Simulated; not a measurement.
# CH7AlCaGe at 2 levels of theory: results, times and hardware

CH7AlCaGe has 11 atoms, and is taken here as neutral and with spin multiplicity 1. A run at the r²SCAN-D4/def2-SVP level (123 basis functions) took 3.6 s, on 2 threads of an Arm Neoverse V2.

Neighbour distances include: Ca–Ge 2.68 Å, Al–Ge 2.65 Å, Ge–C 2.04 Å, Ca–Al 2.81 Å. Single points, run with an electronic-structure code. Each one ran with 2 threads of an Arm Neoverse V2.

| Method | Basis | Energy (hartree) | Wall time | Notes |
| --- | --- | --- | --- | --- |
| r²SCAN-D4 | def2-SVP (123 functions) | −3038.70270 | 3.6 s | no search from other starts |
| HF | STO-3G (52 functions) | −3002.05711 | 0.32 s |  |

No ratio is drawn from the two times, since the runs differ in settings.

The r²SCAN-D4/def2-SVP run was launched with `dft run input.yaml --threads 2 --pin off --max-ram 4350MiB --events-out events.jsonl --progress --plain --runs-dir runs`.

Each time is the wall time of a single run on a host shared with other jobs, which makes it rough. The program was a development build of December 2026, and later builds may differ in speed. Unless noted, its times include a search for a lower state from other starts. Results belong to these settings; their convergence is not shown here.
